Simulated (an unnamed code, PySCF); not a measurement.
# Timings for CH2O2: PBE, CCSD(T) and more

CH2O2 (SMILES [O+]=CO) has 5 atoms, and is taken here with a charge of +1 and with spin multiplicity 2. A run at the CCSD(T)/ma-def2-TZVP level (117 basis functions) took 8.7 min in PySCF, on 1 thread of an Arm Neoverse N1.

Neighbour distances at the start: C–O 1.25 to 1.26 Å, O–H 0.98 Å, C–H 1.10 Å. Geometry optimisations, computed with the unnamed code. Settings: def2-TZVPP (121 functions); unrestricted.

| Method | Energy (hartree) | Correlation energy (hartree) | Hardware | Notes |
| --- | --- | --- | --- | --- |
| PBE-D4 | −189.24074 | – | 2 threads, virtual AMD Turin (Zen 5) |  |
| r²SCAN-D4 | −189.34807 | – | 2 threads, virtual AMD Turin (Zen 5) |  |
| B3LYP-D4 | −189.44097 | – | 2 threads, virtual AMD Turin (Zen 5) |  |
| B2PLYP | −189.30825 | – | 2 threads, virtual AMD Turin (Zen 5) | 3 frozen orbitals |
| MP2 | −189.05372 | −0.55527 | 2 threads, Arm Neoverse N1 | 3 frozen orbitals |

No ratio to PBE-D4 is drawn for the higher levels, because of different hardware or settings or possibly different numbers of steps.

Another geometry was used too. Neighbour distances: C–O 1.25 to 1.26 Å, O–H 0.98 Å, C–H 1.12 Å. Single points, run with PySCF 2.14.0 (with in-house routines). Settings: ma-def2-TZVP (117 functions); unrestricted. Each one ran with 1 thread of an Arm Neoverse N1.

| Method | Energy (hartree) | Correlation energy (hartree) | Wall time | Notes |
| --- | --- | --- | --- | --- |
| PBE-D3(BJ) | −189.23899 | – | 7.2 s | density fitting |
| HF | −188.49593 | – | 1.1 s | density fitting |
| ωB97X-D3(BJ) | −189.47068 | – | 5.7 s | density fitting |
| MP2 | −189.04685 | −0.55083 | 6.6 s | 3 frozen orbitals |
| CCSD(T) | −189.09114 | −0.59512 | 8.7 min | 3 frozen orbitals |

On like hardware and at like settings, ωB97X-D3(BJ) took about 0.80 times as long as PBE-D3(BJ). A ratio under one can come from fewer iterations or a quieter host. No ratio to PBE-D3(BJ) is drawn for MP2 or CCSD(T), since the runs differ in settings. MP2 gives 93 % of the correlation energy of CCSD(T).

The MP2/def2-TZVPP run was launched with `dft run input.yaml --threads 2 --pin off --max-ram 5120MiB --backend cpu --events-out ev --progress --plain --runs-dir out`.

Each time is the wall time of a single run on a host shared with other jobs, which makes it rough. The unnamed code was a development build of December 2026. Results belong to these settings; their convergence is not shown here.
